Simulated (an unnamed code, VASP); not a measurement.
# K2TeCl6 at 2 levels of theory: results, times and hardware

The system is a periodic cell of composition K2TeCl6. A relaxation of cell and atoms at the r²SCAN+rVV10 level (9 atoms, 4×4×4 k mesh) finished in 76 s in the unnamed code, on 4 threads of an AMD EPYC 9R45 (Zen 5).

Starting cell: 9 atoms, space group P-1, edges of 5.696, 6.455 and 8.649 Å, angles of 75.2°, 107.9° and 97.2°, 32.47 Å³ per atom. Relaxation of cell and atoms, computed with the unnamed code. Settings: plane waves to 500 eV with PAW; a 4×4×4 k mesh; no spin polarisation. r²SCAN+rVV10 took 76 s on 4 threads of an AMD EPYC 9R45 (Zen 5). Result: relaxed volume 31.21 Å³/atom, gap 1.42 eV.

The cell is the same as at the start above. Single point with forces, stress and fields on a grid, computed with VASP 6.6.1. Settings: plane waves to 500 eV with PAW (Cl, K_sv, Te); a 4×4×4 k mesh; no spin polarisation; PBEsol. Result: gap 1.24 eV, pressure −0.1 GPa, largest force 0.081 eV/Å.

The r²SCAN+rVV10 run was launched with `dft run input.yaml --threads 4 --pin off --max-ram 4608MiB --backend cpu --events-out ev --progress --plain --runs-dir out`.

Times are wall-clock times, each measured once on a shared host, where other jobs can slow it. The unnamed code was a development build of December 2026, and later builds may differ in speed. Gaps are read on the k mesh, which can miss the band edges. The results hold for the settings shown, and need not be converged.
